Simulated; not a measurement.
# BaI2: results and run times by method

The system is a crystal of composition BaI2. A run at the HSE06 level (6 atoms, 6×6×2 k mesh) finished in 2.0 min, on 4 threads of an Arm Neoverse V2.

Cell: 6 atoms, space group P6_3/mmc, edges of 4.837, 4.837 and 14.731 Å, angles of 90°, 90° and 120°, 49.75 Å³ per atom. Single points with forces and stress, computed with an electronic-structure code. Settings: a 6×6×2 k mesh; no spin polarisation.
- PBE (plane waves to 420 eV with PAW; also bands on a path): 8.7 s on 2 threads of an Arm Neoverse V1; gap 2.89 eV, pressure 0.7 GPa, largest force 0.047 eV/Å
- r²SCAN (plane waves to 500 eV with PAW; also bands on a path): 20 s on 2 threads of an Arm Neoverse V1; gap 3.21 eV, pressure 0.6 GPa, largest force 0.011 eV/Å
- HSE06 (plane waves to 420 eV with PAW): 2.0 min on 4 threads of an Arm Neoverse V2; gap 3.76 eV, pressure 0.5 GPa, largest force 0.103 eV/Å

No ratio to PBE is drawn for r²SCAN or HSE06, since the runs differ in hardware or settings. The gap is 0.87 eV wider with HSE06 than with PBE.

The HSE06 run was launched with `dft run input.yaml --threads 4 --pin off --max-ram 4608MiB --backend cpu --events-out ev --progress --plain --runs-dir out`.

Times are wall-clock times, each measured once on a shared host, where other jobs can slow it. The program was a development build of December 2026, and later builds may differ in speed. Gaps are read on the k mesh, which can miss the band edges. Results belong to these settings; their convergence is not shown here.
